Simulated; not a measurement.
# CH3Si2: results and run times by method

CH3Si2 (SMILES C1[Si]=[SiH]1) has 6 atoms, and is taken here as neutral and with spin multiplicity 2. A run at the r²SCAN-D4/def2-SVP level (65 basis functions) took 3.6 s, on 1 thread of an Arm Neoverse V2. Every run below took under ten seconds.

Neighbour distances: Si–Si 2.22 Å, Si–C 1.91 to 2.00 Å, Si–H 1.48 Å, C–H 1.09 Å. Single points, run with an electronic-structure code. Settings: unrestricted. Each run used 1 thread of an Arm Neoverse V2.

| Method | Basis | Energy (hartree) | Wall time | Notes |
| --- | --- | --- | --- | --- |
| r²SCAN-D4 | def2-SVP (65 functions) | −618.48069 | 3.6 s | no search from other starts |
| HF | STO-3G (26 functions) | −610.17870 | 0.42 s |  |

No ratio is drawn from the two times, since the runs differ in settings.

The r²SCAN-D4/def2-SVP run was launched with `dft run input.yaml --threads 1 --pin off --max-ram 2610MiB --events-out events.jsonl --progress --plain --runs-dir runs`.

Each time is the wall time of a single run on a host shared with other jobs, which makes it rough. The times of the program are those of a development build of December 2026. Unless noted, its times include a search for a lower state from other starts. Results belong to these settings; their convergence is not shown here.
